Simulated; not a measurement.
# Timings for Be9ZnTe9Se: PBEsol and HSE06

The system is an interface cell of composition Be9ZnTe9Se. A run at the HSE06 level (20 atoms, 4×4×1 k mesh) took 6.7 min, on 7 threads of an Arm Neoverse V2. Every run below took under ten minutes.

Cell: 20 atoms, edges of 3.963, 3.963 and 28.045 Å, angles of 90°. Single point with forces, populations and analysis of states, run with an electronic-structure code. Settings: plane waves to 420 eV with PAW; a 4×4×1 k mesh; no spin polarisation. HSE06 took 6.7 min on 7 threads of an Arm Neoverse V2. Result: gap 2.55 eV, largest force 0.165 eV/Å.

Another structure of this composition, at the start: 20 atoms, edges of 3.963, 3.963 and 28.049 Å, angles of 90°. Relaxation of the atoms and part of the cell, computed with an electronic-structure code. Further output: populations. Settings: plane waves to 420 eV with PAW; a 6×6×1 k mesh; no spin polarisation. PBEsol took 3.0 min on 7 threads of an Arm Neoverse V2. Result: gap 1.75 eV.

The HSE06 run was launched with `dft run in.yaml --threads 7 --pin off --max-ram 13300MiB --runs-dir r --events-out ev --progress --plain`.

Times are wall-clock times, each measured once on a host shared with other jobs, which makes it rough. The program was a development build of December 2026, and later builds may differ in speed. Gaps lie between the cell's highest filled and lowest empty level on the k mesh. Results belong to these settings; their convergence is not shown here.
